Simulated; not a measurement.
# K4 at 11 levels of theory: results, times and hardware

K4 has 4 atoms, and is taken here with a charge of +1 and with spin multiplicity 2. A run at the CCSD(T)/def2-TZVPP level (132 basis functions) needed 55 s, on 4 threads of an Arm Neoverse V2, building on an earlier run. Every run below took under a minute.

Neighbour distances: K–K 4.13 to 4.68 Å. Single points, run with an electronic-structure code. Settings: unrestricted; no search from other starts. Hardware for each run: 4 threads of an Arm Neoverse V2.

| Method | Basis | Energy (hartree) | Correlation energy (hartree) | Wall time | Notes |
| --- | --- | --- | --- | --- | --- |
| LDA | def2-TZVP (132 functions) | −2392.61568 | – | 1.8 s | started from an earlier run |
| revPBE | def2-TZVP (132 functions) | −2399.15776 | – | 4.4 s | started from an earlier run |
| B97M-V | def2-TZVP (132 functions) | −2398.95205 | – | 17 s | started from an earlier run |
| r²SCAN | def2-TZVP (132 functions) | −2399.40583 | – | 13 s | started from an earlier run |
| HF | STO-3G (52 functions) | −2372.33048 | – | 0.30 s |  |
| CAM-B3LYP | def2-TZVP (132 functions) | −2399.63835 | – | 5.5 s | started from an earlier run |
| PBE0 | def2-TZVP (132 functions) | −2398.88013 | – | 6.5 s | started from an earlier run |
| r²SCAN0 | def2-TZVP (132 functions) | −2399.41436 | – | 20 s | started from an earlier run |
| MP2 | def2-TZVP (132 functions) | −2397.16205 | −0.64952 | 3.8 s | 20 frozen orbitals; started from an earlier run |
| RPA@PBE | def2-TZVP (132 functions) | −2397.52211 | −1.03005 | 4.8 s | 20 frozen orbitals; started from an earlier run |
| CCSD(T) | def2-TZVPP (132 functions) | −2397.22632 | −0.71379 | 55 s | 20 frozen orbitals; started from an earlier run |

No ratio to LDA/def2-TZVP is drawn for the higher levels, because of different settings or a start from an earlier run. ⟨S²⟩ of the unrestricted determinant reaches 1.16, against 0.75 for a pure spin state.

The CCSD(T)/def2-TZVPP run was launched with `dft run in.yaml --threads 4 --pin off --events-out ev --progress --plain --max-ram 3916MiB`.

Times are wall-clock times, each measured once on a host shared with other jobs, which makes it rough. The program was a development build of December 2026, and later builds may differ in speed. The results hold for the settings shown, and need not be converged.
